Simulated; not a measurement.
The cost of calculations on ScW2

The system is a crystal of composition ScW2. A run at the r²SCAN level (12 atoms, 6×6×4 k mesh) took 25 s, on 1 thread of an Intel Xeon 6975P-C (Granite Rapids).

Cell: 12 atoms, space group P6_3/mmc, edges of 5.443, 5.443 and 8.687 Å, angles of 90°, 90° and 120°, 18.57 Å³ per atom. Single points with forces and stress, computed with an electronic-structure code. Settings: a 6×6×4 k mesh; no spin polarisation. Hardware for each run: 1 thread of an Intel Xeon 6975P-C (Granite Rapids).

Method  Basis        Gap (eV)  Pressure (GPa)  Largest force (eV/Å)  Wall time
PBE     PAW, 420 eV  none      0.1             0.021                 11 s
r²SCAN  PAW, 500 eV  none      −2.1            0.057                 25 s

No ratio is drawn from the two times, since the runs differ in settings.

The r²SCAN run was launched with:
    dft run input.yaml --threads 1 --pin off --max-ram 2560MiB --backend cpu --events-out ev --progress --plain --runs-dir out

Times are wall-clock times, each measured once on a shared host, where other jobs can slow it. The program was a development build of December 2026, and later builds may differ in speed. The results hold for the settings shown, and need not be converged.
